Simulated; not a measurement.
# BH4OBr at 12 levels of theory: results, times and hardware

BH4OBr has 7 atoms, and is taken here as neutral and with spin multiplicity 1. A run at the CCSD(T)/def2-TZVPP level (166 basis functions) took 48 s, on 2 threads of an AMD EPYC 7R43 (Zen 3).

Neighbour distances: B–O 1.35 Å, Br–H 1.44 Å, O–H 0.96 Å, B–H 1.19 to 1.20 Å. No bond of normal length joins BH3O and HBr, which come within 1.94 Å. Single points, run with an electronic-structure code. Hardware for each run: 2 threads of an AMD EPYC 7R43 (Zen 3).

| Method | Basis | Energy (hartree) | Correlation energy (hartree) | HOMO–LUMO gap (eV) | Wall time | Notes |
| --- | --- | --- | --- | --- | --- | --- |
| BLYP-D4 | def2-TZVPP (166 functions) | −2676.71526 | – | – | 1.8 s |  |
| PBE-D4 | def2-TZVPP (166 functions) | −2676.19653 | – | – | 1.8 s |  |
| B97M-V | def2-TZVPP (166 functions) | −2676.23549 | – | – | 7.0 s |  |
| r²SCAN-D4 | def2-TZVPP (166 functions) | −2676.63922 | – | – | 3.6 s |  |
| HF | STO-3G (32 functions) | −2645.21786 | – | – | 0.20 s |  |
| B3LYP-D4 | def2-TZVPP (166 functions) | −2676.76019 | – | – | 2.5 s |  |
| PBE0-D4 | def2-TZVPP (166 functions) | −2676.29520 | – | 7.30 | 2.3 s |  |
| ωB97M-V | def2-TZVPP (166 functions) | −2676.52135 | – | – | 7.0 s |  |
| PBE-QIDH | def2-TZVPP (166 functions) | −2675.97253 | – | – | 4.5 s | 11 frozen orbitals |
| MP2 | def2-QZVPP (323 functions) | −2675.41906 | −0.98722 | – | 15 s | 11 frozen orbitals |
| RPA@PBE | def2-TZVPP (166 functions) | −2675.36292 | −1.02204 | – | 3.7 s | 11 frozen orbitals |
| CCSD(T) | def2-TZVPP (166 functions) | −2675.06635 | −0.68925 | – | 48 s | 11 frozen orbitals |

On like hardware and at like settings, PBE-QIDH/def2-TZVPP took about 2.6 times as long as PBE-D4/def2-TZVPP, RPA@PBE/def2-TZVPP about 2.1 times and CCSD(T)/def2-TZVPP about 27 times. No ratio to PBE-D4/def2-TZVPP is drawn for MP2/def2-QZVPP, since the runs differ in settings.

The CCSD(T)/def2-TZVPP run was launched with `dft run in.yaml --threads 2 --pin off --events-out ev --progress --plain --max-ram 4352MiB`.

Each time is the wall time of a single run on a shared host, where other jobs can slow it. The times of the program are those of a development build of December 2026. Unless noted, its times include a search for a lower state from other starts. The results hold for the settings shown, and need not be converged.
